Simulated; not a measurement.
# Timings for CH6Si: PBE, PBE0 and more

CH6Si has 8 atoms, and is taken here as neutral and with spin multiplicity 3, which need not be its ground state. A run at the PBE0-D4/def2-TZVP level (104 basis functions) needed 3.4 s, on 4 threads of an Arm Neoverse V1.

Neighbour distances: Si–C 1.87 Å, Si–H 1.49 Å, C–H 1.09 Å. Single points, computed with an electronic-structure code. Settings: def2-TZVP (104 functions); unrestricted; no search from other starts. Each one ran with 4 threads of an Arm Neoverse V1.

| Method | Energy (hartree) | Wall time | Notes |
| --- | --- | --- | --- |
| PBE-D4 | −330.72734 | 2.1 s | started from an earlier run |
| r²SCAN-D4 | −330.88129 | 4.3 s | started from an earlier run |
| PBE0-D4 | −330.75858 | 3.4 s |  |

No ratio to PBE-D4 is drawn for r²SCAN-D4 or PBE0-D4, because of different settings or a start from an earlier run.

The PBE0-D4 run was launched with `dft run in.yaml --threads 4 --pin off --events-out ev --progress --plain --max-ram 3916MiB`.

Times are wall-clock times, each measured once on a shared host, where other jobs can slow it. The times of the program are those of a development build of December 2026. Results belong to these settings; their convergence is not shown here.
